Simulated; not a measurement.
The cost of calculations on AlBH4OCl2

AlBH4OCl2 has 9 atoms, and is taken here as neutral and with spin multiplicity 1. A geometry optimisation at the r²SCANh-D4/cc-pVDZ level (102 basis functions) needed 1.9 min, on 4 threads of an Arm Neoverse V1. Every run below took under five minutes.

Neighbour distances at the start include: B–Cl 1.73 to 1.79 Å, Al–O 1.77 Å, Al–H 1.58 to 1.59 Å, O–H 0.98 Å. No bond of normal length joins BHCl2 and AlH3O, which come within 1.87 Å. Geometry optimisation, computed with an electronic-structure code. Settings: cc-pVDZ (102 functions). r²SCANh-D4 took 1.9 min on 4 threads of an Arm Neoverse V1. Result: energy −1265.32415 hartree, dipole 3.03 D.

Neighbour distances at the start include: B–Cl 1.79 to 1.82 Å, Al–O 1.76 Å, Al–H 1.59 Å, O–H 0.99 Å. No bond of normal length joins BHCl2 and AlH3O, which come within 2.57 Å. Geometry optimisation, run with an electronic-structure code. Settings: def2-SVP (102 functions). PBE took 33 s on 2 threads of an Arm Neoverse V2. Result: energy −1264.37607 hartree, dipole 1.82 D.

The r²SCANh-D4/cc-pVDZ run was launched with:
    dft run input.yaml --threads 4 --pin off --max-ram 5120MiB --backend cpu --events-out ev --progress --plain --runs-dir out

Each time is the wall time of a single run on a shared host, where other jobs can slow it. The program was a development build of December 2026, and later builds may differ in speed. Unless noted, its times include a search for a lower state from other starts. The results hold for the settings shown, and need not be converged.
